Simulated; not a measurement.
# Zn6S5Cl2 at 3 levels of theory: results, times and hardware

Zn6S5Cl2 has 13 atoms, and is taken here with a charge of −1 and with spin multiplicity 2. A run at the PBE0-D4/def2-TZVP level (547 basis functions) needed 23 s, on one NVIDIA H100 GPU and 2 threads of an AMD EPYC 7R13 (Zen 3). Every run below took under a minute.

Neighbour distances: Zn–Zn 2.87 to 2.96 Å, Zn–Cl 2.13 Å, Zn–S 2.14 to 2.63 Å. Single points, run with an electronic-structure code. Settings: def2-TZVP (547 functions); unrestricted; no search from other starts; density fitting. Each one ran with one NVIDIA H100 GPU and 2 threads of an AMD EPYC 7R13 (Zen 3).
- PBE-D4 (started from an earlier run): 15 s; energy −13585.66171 hartree
- CAM-B3LYP-D4 (started from an earlier run): 23 s; energy −13589.20256 hartree
- PBE0-D4: 23 s; energy −13586.00265 hartree

No ratio to PBE-D4 is drawn for CAM-B3LYP-D4 or PBE0-D4, because of different settings or a start from an earlier run.

The PBE0-D4 run was launched with `dft run in.yaml --threads 2 --pin off --events-out ev --progress --plain --max-ram 32768MiB --backend cuda --devices 0, --max-vram 18GiB`.

Each time is the wall time of a single run on a shared host, where other jobs can slow it. Other jobs may have used the GPU too. The times of the program are those of a development build of December 2026. The results hold for the settings shown, and need not be converged.
